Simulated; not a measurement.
Timings for CH5FOSSn: LDA, CCSD(T) and more

CH5FOSSn (SMILES C[O][SnH]([F])[SH]) has 10 atoms, and is taken here as neutral and with spin multiplicity 1. A run at the CCSD(T)/def2-TZVPP level (255 basis functions) took 6.7 min, on 4 threads of an Arm Neoverse V1. Every run below took under ten minutes.

Neighbour distances include: Sn–S 2.38 Å, Sn–F 1.92 Å, Sn–O 1.94 Å, C–O 1.41 Å. Single points, computed with an electronic-structure code. Settings: core potential. Hardware for each run: 4 threads of an Arm Neoverse V1.

Method      Basis                       Energy (hartree)  Correlation energy (hartree)  HOMO–LUMO gap (eV)  Dipole (D)  Wall time  Notes
LDA         def2-TZVPP (255 functions)  −825.57120        –                             4.18                –           1.6 s
revPBE-D4   def2-TZVPP (255 functions)  −828.76267        –                             4.36                –           2.7 s
B97M-V      def2-TZVPP (255 functions)  −828.68622        –                             5.03                –           14 s
r²SCAN-D4   def2-TZVPP (255 functions)  −828.79576        –                             4.89                1.13        6.5 s      also forces
HSE06-D4    def2-TZVPP (255 functions)  −828.46817        –                             5.87                –           4.5 s
PBE0-D4     def2-TZVPP (255 functions)  −828.48749        –                             6.64                –           4.3 s
r²SCANh-D4  def2-TZVPP (255 functions)  −828.76918        –                             5.77                –           7.5 s
B2PLYP      def2-TZVPP (255 functions)  −828.36616        –                             –                   –           8.0 s      12 frozen orbitals
MP2         def2-QZVPP (473 functions)  −827.60487        −1.45087                      –                   –           28 s       12 frozen orbitals
RPA@PBE     def2-TZVPP (255 functions)  −827.84885        −1.79953                      –                   –           7.0 s      12 frozen orbitals
CCSD(T)     def2-TZVPP (255 functions)  −827.36316        −1.23417                      –                   –           6.7 min    12 frozen orbitals

On like hardware and at like settings, B2PLYP/def2-TZVPP took about 5.0 times as long as LDA/def2-TZVPP, RPA@PBE/def2-TZVPP about 4.4 times and CCSD(T)/def2-TZVPP about 250 times. No ratio to LDA/def2-TZVPP is drawn for r²SCAN-D4/def2-TZVPP or MP2/def2-QZVPP, since the runs differ in settings.

The CCSD(T)/def2-TZVPP run was launched with:
    dft run in.yaml --threads 4 --pin off --events-out ev --progress --plain --max-ram 10444MiB

Times are wall-clock times, each measured once on a host shared with other jobs, which makes it rough. The times of the program are those of a development build of December 2026. Unless noted, its times include a search for a lower state from other starts. The results hold for the settings shown, and need not be converged.
